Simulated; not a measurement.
# What PBE and r²SCAN cost for TiAu2

The system is a crystal of composition TiAu2. A relaxation of cell and atoms at the r²SCAN level (3 atoms, 18×18×18 k mesh) needed 7.8 min, on 4 threads of an Intel Xeon at 2.5 GHz (Skylake/Cascade Lake).

Starting cell: 3 atoms, space group I4/mmm, edges of 4.930 Å, angles of 139.2°, 139.2° and 59.1°, 16.89 Å³ per atom. Relaxations of cell and atoms, computed with an electronic-structure code. Further output: populations. Settings: an 18×18×18 k mesh; spin-polarised.

| Method | Basis | Relaxed volume (Å³/atom) | Gap (eV) | Net moment (μB) | Wall time | Hardware |
| --- | --- | --- | --- | --- | --- | --- |
| PBE-D3(BJ) | PAW, 420 eV | 16.53 | none | 0.36 | 9.9 min | 1 thread, Arm Neoverse V1 |
| r²SCAN | PAW, 500 eV | 16.87 | none | 0.53 | 7.8 min | 4 threads, Intel Xeon at 2.5 GHz (Skylake/Cascade Lake) |

No cost ratio is given, since the runs differ in hardware and settings.

The r²SCAN run was launched with `dft run input.yaml --threads 4 --pin off --max-ram 8192MiB --backend cpu --events-out ev --progress --plain --runs-dir out`.

Times are wall-clock times, each measured once on a shared host, where other jobs can slow it. The times of the program are those of a development build of December 2026. With spin, its times can include a search for a lower state. Some runs may not have reached the lowest state. Results belong to these settings; their convergence is not shown here.
